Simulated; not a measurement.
# How long does r²SCAN take for C2H6BeFSi?

C2H6BeFSi (SMILES [BeH][CH2][Si+](C)F) has 11 atoms, and is taken here with a charge of +1 and with spin multiplicity 1. A run at the r²SCAN-D4/def2-SVP level (99 basis functions) took 0.82 s, on 2 threads of an Intel Xeon 6975P-C (Granite Rapids). Every run below took under ten seconds.

Neighbour distances include: Si–F 1.59 Å, Si–C 1.84 to 1.87 Å, Be–C 1.78 Å, C–H 1.09 to 1.10 Å. Single points, run with an electronic-structure code. Each one ran with 2 threads of an Intel Xeon 6975P-C (Granite Rapids).
- r²SCAN-D4 (def2-SVP, 99 functions; no search from other starts): 0.82 s; energy −483.30044 hartree
- HF (STO-3G, 35 functions): 0.10 s; energy −476.23393 hartree

No ratio is drawn from the two times, since the runs differ in settings.

The r²SCAN-D4/def2-SVP run was launched with `dft run input.yaml --threads 2 --pin off --max-ram 4350MiB --events-out events.jsonl --progress --plain --runs-dir runs`.

Times are wall-clock times, each measured once on a shared host, where other jobs can slow it. The times of the program are those of a development build of December 2026. Unless noted, its times include a search for a lower state from other starts. The results hold for the settings shown, and need not be converged.
